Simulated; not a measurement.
The cost of calculations on H2Te

H2Te has 3 atoms, and is taken here with a charge of +1 and with spin multiplicity 2. A run at the full CI/STO-3G level (29 basis functions) took 0.50 s, on 1 thread of an Arm Neoverse V1.

Neighbour distances: Te–H 1.64 Å. Single points, computed with an electronic-structure code. Settings: STO-3G (29 functions); unrestricted. Each run used 1 thread of an Arm Neoverse V1.

Method    Energy (hartree)  Correlation energy (hartree)  Wall time  Notes
PBE       −6549.50335       –                             1.7 s
SVWN5     −6544.10451       –                             0.95 s
r²SCAN    −6550.32156       –                             6.3 s
HF        −6548.03082       –                             0.28 s
B3LYP     −6550.13737       –                             1.9 s
HSE06     −6549.87666       –                             2.3 s
ωB97M-V   −6550.23858       –                             18 s
B2PLYP    −6549.64807       –                             2.1 s      18 frozen orbitals
MP2       −6548.05645       −0.02563                      0.28 s     18 frozen orbitals
RPA@PBE   −6548.09780       −0.07186                      1.9 s      18 frozen orbitals
CCSD(T)   −6548.07128       −0.04047                      0.38 s     18 frozen orbitals
CCSDT     −6548.07131       −0.04049                      0.58 s     18 frozen orbitals
CCSDT(Q)  −6548.07131       −0.04049                      0.87 s     18 frozen orbitals
CCSDTQ    −6548.07131       −0.04049                      56 s       18 frozen orbitals
full CI   −6548.07130       –                             0.50 s     18 frozen orbitals

No ratio to PBE is drawn for the higher levels, because of different settings or searches for a lower state.

The full CI run was launched with:
    dft run molecule.yaml --threads 1 --pin off --max-ram 2610MiB --events-out events.jsonl --progress --plain --runs-dir runs

Times are wall-clock times, each measured once on a shared host, where other jobs can slow it. The program was a development build of December 2026, and later builds may differ in speed. Unless noted, its times include a search for a lower state from other starts. The results hold for the settings shown, and need not be converged.
